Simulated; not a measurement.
# C3H7BCa: results and run times by method

C3H7BCa has 12 atoms, and is taken here as neutral and with spin multiplicity 1. A run at the r²SCAN-D4/def2-SVP level (115 basis functions) needed 3.3 s, on 2 threads of an Arm Neoverse V1. Every run below took under ten seconds.

Neighbour distances include: Ca–C 2.34 to 2.71 Å, Ca–B 2.39 Å, C–C 1.34 to 1.44 Å, B–C 1.48 Å. Single points, computed with an electronic-structure code. Hardware for each run: 2 threads of an Arm Neoverse V1.
- r²SCAN-D4 (def2-SVP, 115 functions; no search from other starts): 3.3 s; energy −820.57439 hartree
- HF (STO-3G, 40 functions): 0.22 s; energy −810.46800 hartree

No ratio is drawn from the two times, since the runs differ in settings.

The r²SCAN-D4/def2-SVP run was launched with `dft run input.yaml --threads 2 --pin off --max-ram 4350MiB --events-out events.jsonl --progress --plain --runs-dir runs`.

Times are wall-clock times, each measured once on a host shared with other jobs, which makes it rough. The times of the program are those of a development build of December 2026. Unless noted, its times include a search for a lower state from other starts. Results belong to these settings; their convergence is not shown here.
